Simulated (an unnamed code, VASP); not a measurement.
# How long does r²SCAN take for CsCuF4?

The system is a crystal of composition CsCuF4. A relaxation of cell and atoms at the r²SCAN+rVV10 level (6 atoms, 4×4×8 k mesh) finished in 80 min in VASP, with 1 MPI rank on an Intel Xeon.

Starting cell: 6 atoms, space group Cmmm, edges of 5.796, 5.796 and 3.315 Å, angles of 90°, 90° and 90.7°, 18.56 Å³ per atom. Relaxation of cell and atoms, computed with VASP 6.6.1. Settings: plane waves to 660 eV with PAW (Cs_sv, Cu, F); a 4×4×8 k mesh; no spin polarisation. r²SCAN+rVV10 took 80 min with 1 MPI rank on an Intel Xeon. Result: relaxed volume 18.38 Å³/atom, no gap.

The time of r²SCAN+rVV10 includes a first relaxation with PBE, which took 22 min.

Starting cell: 6 atoms, space group Cmmm, edges of 5.577, 5.577 and 3.736 Å, angles of 90°, 90° and 91.4°, 19.36 Å³ per atom. Relaxation of cell and atoms, computed with the unnamed code. Further output: fields on a grid. Settings: plane waves to 420 eV with PAW; a 4×4×6 k mesh; no spin polarisation; PBEsol. Result: relaxed volume 18.56 Å³/atom, no gap.

Each step of the r²SCAN+rVV10 run was launched with `mpirun -np 1 vasp_std > vasp.out`.

Each time is the wall time of a single run on a host shared with other jobs, which makes it rough. The unnamed code was a development build of December 2026. Results belong to these settings; their convergence is not shown here.
